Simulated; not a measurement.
# The cost of calculations on C4H6F3NO

C4H6F3NO (SMILES NC(=O)CCC(F)(F)F) has 15 atoms, and is taken here as neutral and with spin multiplicity 3, which need not be its ground state. A run at the PBE0/def2-SVPD level (240 basis functions) took 31 s, on 4 threads of an Arm Neoverse V1. Every run below took under a minute.

Neighbour distances include: C–F 1.35 to 1.36 Å, C–O 1.23 Å, C–N 1.37 Å, C–C 1.51 to 1.54 Å. Single point, computed with an electronic-structure code. Settings: def2-SVPD (240 functions); unrestricted. PBE0 took 31 s on 4 threads of an Arm Neoverse V1. Result: energy −584.39462 hartree.

Another geometry was used too. Neighbour distances include: C–F 1.34 to 1.35 Å, C–O 1.21 Å, C–N 1.35 Å, C–C 1.51 to 1.53 Å. Single point, run with an electronic-structure code. Settings: def2-SVP (156 functions); unrestricted; no search from other starts. r²SCAN-D4 took 5.7 s on 4 threads of an Arm Neoverse V1. Result: energy −584.66657 hartree.

The PBE0/def2-SVPD run was launched with `dft run input.yaml --threads 4 --pin off --max-ram 7830MiB --events-out events.jsonl --progress --plain --runs-dir runs`.

Each time is the wall time of a single run on a host shared with other jobs, which makes it rough. The times of the program are those of a development build of December 2026. Unless noted, its times include a search for a lower state from other starts. Results belong to these settings; their convergence is not shown here.
